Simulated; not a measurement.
# How long does r²SCAN take for C2H5AlB?

C2H5AlB (SMILES [BH2][Al+][CH]=C) has 9 atoms, and is taken here with a charge of +1 and with spin multiplicity 1. A run at the r²SCAN-D4/def2-SVP level (85 basis functions) needed 2.4 s, on 2 threads of an Intel Xeon at 2.5 GHz (Skylake/Cascade Lake).

Neighbour distances include: Al–C 1.95 Å, Al–B 2.06 Å, C–C 1.35 Å, C–H 1.08 to 1.10 Å. Single points, computed with an electronic-structure code. Each one ran with 2 threads of an Intel Xeon at 2.5 GHz (Skylake/Cascade Lake).

| Method | Basis | Energy (hartree) | Wall time | Notes |
| --- | --- | --- | --- | --- |
| r²SCAN-D4 | def2-SVP (85 functions) | −345.88583 | 2.4 s | no search from other starts |
| HF | STO-3G (29 functions) | −340.88155 | 0.50 s |  |

No ratio is drawn from the two times, since the runs differ in settings.

The r²SCAN-D4/def2-SVP run was launched with `dft run input.yaml --threads 2 --pin off --max-ram 4350MiB --events-out events.jsonl --progress --plain --runs-dir runs`.

Times are wall-clock times, each measured once on a shared host, where other jobs can slow it. The times of the program are those of a development build of December 2026. Unless noted, its times include a search for a lower state from other starts. Results belong to these settings; their convergence is not shown here.
